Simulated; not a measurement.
# What PBE and CCSDT(Q) cost for AlOCl

AlOCl has 3 atoms, and is taken here with a charge of +1 and with spin multiplicity 2. A run at the CCSDT(Q)/cc-pVTZ level (98 basis functions) finished in 70 s, on one NVIDIA H100 GPU and 2 threads of an AMD EPYC 7R13 (Zen 3).

Neighbour distances: O–Cl 1.64 Å, Al–O 1.70 Å. Single points, run with an electronic-structure code. Settings: unrestricted.

| Method | Basis | Energy (hartree) | Correlation energy (hartree) | Wall time | Hardware | Notes |
| --- | --- | --- | --- | --- | --- | --- |
| PBE | cc-pVTZ (98 functions) | −777.14278 | – | 19 s | 1 × NVIDIA H100 + 2 threads, AMD EPYC 7R13 (Zen 3) |  |
| r²SCAN | cc-pVTZ (98 functions) | −777.44163 | – | 10 s | 1 × NVIDIA H100 + 2 threads, AMD EPYC 7R13 (Zen 3) |  |
| HF | cc-pVTZ (98 functions) | −775.99870 | – | 5.0 s | 1 thread, AMD EPYC 7R13 (Zen 3) |  |
| B3LYP | cc-pVTZ (98 functions) | −777.56833 | – | 9.5 s | 1 × NVIDIA H100 + 2 threads, AMD EPYC 7R13 (Zen 3) |  |
| HSE06 | cc-pVTZ (98 functions) | −777.17139 | – | 13 s | 1 × NVIDIA H100 + 2 threads, AMD EPYC 7R13 (Zen 3) |  |
| PBE0 | cc-pVTZ (98 functions) | −777.18776 | – | 5.5 s | 1 × NVIDIA H100 + 2 threads, AMD EPYC 7R13 (Zen 3) |  |
| B2PLYP | cc-pVTZ (98 functions) | −777.24799 | – | 8.0 s | 1 × NVIDIA H100 + 2 threads, AMD EPYC 7R13 (Zen 3) | 11 frozen orbitals |
| RPA@PBE | cc-pVTZ (98 functions) | −776.69885 | −0.76892 | 22 s | 1 × NVIDIA H100 + 2 threads, AMD EPYC 7R13 (Zen 3) | 11 frozen orbitals |
| CCSD(T) | cc-pVTZ (98 functions) | −776.48504 | −0.48633 | 7.0 s | 1 × NVIDIA H100 + 2 threads, AMD EPYC 7R13 (Zen 3) | 11 frozen orbitals |
| CCSD(T) | def2-QZVPP (197 functions) | −776.54338 | −0.52618 | 42 s | 4 threads, Arm Neoverse V2 | 11 frozen orbitals |
| CCSDT(Q) | cc-pVTZ (98 functions) | −776.48699 | −0.48827 | 70 s | 1 × NVIDIA H100 + 2 threads, AMD EPYC 7R13 (Zen 3) | 11 frozen orbitals |

No ratio to PBE/cc-pVTZ is drawn for the higher levels, because of different hardware or settings or searches for a lower state. CCSDT(Q)/cc-pVTZ lies 1.95 millihartree below CCSD(T)/cc-pVTZ.

The CCSDT(Q)/cc-pVTZ run was launched with `dft run in.yaml --threads 2 --pin off --events-out ev --progress --plain --max-ram 24576MiB --backend cuda --devices 0, --max-vram 18GiB`.

Times are wall-clock times, each measured once on a shared host, where other jobs can slow it. Other jobs may have used the GPU too. The program was a development build of December 2026, and later builds may differ in speed. Unless noted, its times include a search for a lower state from other starts. Results belong to these settings; their convergence is not shown here.
